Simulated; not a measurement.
# What PBE and PBE0 cost for AlN2H5BrF

AlN2H5BrF has 10 atoms, and is taken here as neutral and with spin multiplicity 1. A geometry optimisation at the PBE0/def2-mTZVP level (130 basis functions) finished in 42 s, on 4 threads of an Arm Neoverse V2. Every run below took under a minute.

Neighbour distances at the start: Al–F 1.68 Å, Al–N 1.76 Å, Br–H 1.51 Å, N–H 1.01 Å. No bond of normal length joins AlN2H4F and HBr, which come within 2.12 Å. Geometry optimisation, computed with an electronic-structure code. Settings: def2-mTZVP (130 functions). PBE0 took 42 s on 4 threads of an Arm Neoverse V2. Result: energy −3028.53686 hartree, dipole 4.65 D.

Neighbour distances at the start: Al–F 1.68 Å, Al–N 1.77 to 1.88 Å, Br–H 1.52 Å, N–H 1.02 Å. No bond of normal length joins AlN2H4F and HBr, which come within 2.25 Å. Geometry optimisation, run with an electronic-structure code. Settings: def2-SVP (117 functions). PBE-D4 took 29 s on 4 threads of an Arm Neoverse V1. Result: energy −3027.86622 hartree, dipole 5.36 D.

The PBE0/def2-mTZVP run was launched with `dft run input.yaml --threads 4 --pin off --max-ram 5120MiB --backend cpu --events-out ev --progress --plain --runs-dir out`.

Each time is the wall time of a single run on a shared host, where other jobs can slow it. The program was a development build of December 2026, and later builds may differ in speed. Unless noted, its times include a search for a lower state from other starts. The results hold for the settings shown, and need not be converged.
